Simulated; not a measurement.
# What PBE and r²SCAN cost for ReTl3Te4

The system is a crystal of composition ReTl3Te4. A run at the r²SCAN level (8 atoms, 12×12×4 k mesh) finished in 2.5 min, on 1 thread of an Arm Neoverse V1.

Cell: 8 atoms, space group P-3m1, edges of 4.670, 4.670 and 13.421 Å, angles of 90°, 90° and 120°, 31.69 Å³ per atom. Single points with forces and stress, run with an electronic-structure code. Settings: no spin polarisation. Each one ran with 1 thread of an Arm Neoverse V1.

| Method | Basis | k mesh | Gap (eV) | Pressure (GPa) | Largest force (eV/Å) | Wall time |
| --- | --- | --- | --- | --- | --- | --- |
| PBE | PAW, 420 eV | 6×6×2 | none | 0.0 | 0.025 | 13 s |
| r²SCAN | PAW, 500 eV | 12×12×4 | none | −1.1 | 0.091 | 2.5 min |

No ratio is drawn from the two times, since the runs differ in settings.

The r²SCAN run was launched with `dft run input.yaml --threads 1 --pin off --max-ram 2560MiB --backend cpu --events-out ev --progress --plain --runs-dir out`.

Each time is the wall time of a single run on a shared host, where other jobs can slow it. The program was a development build of December 2026, and later builds may differ in speed. Results belong to these settings; their convergence is not shown here.
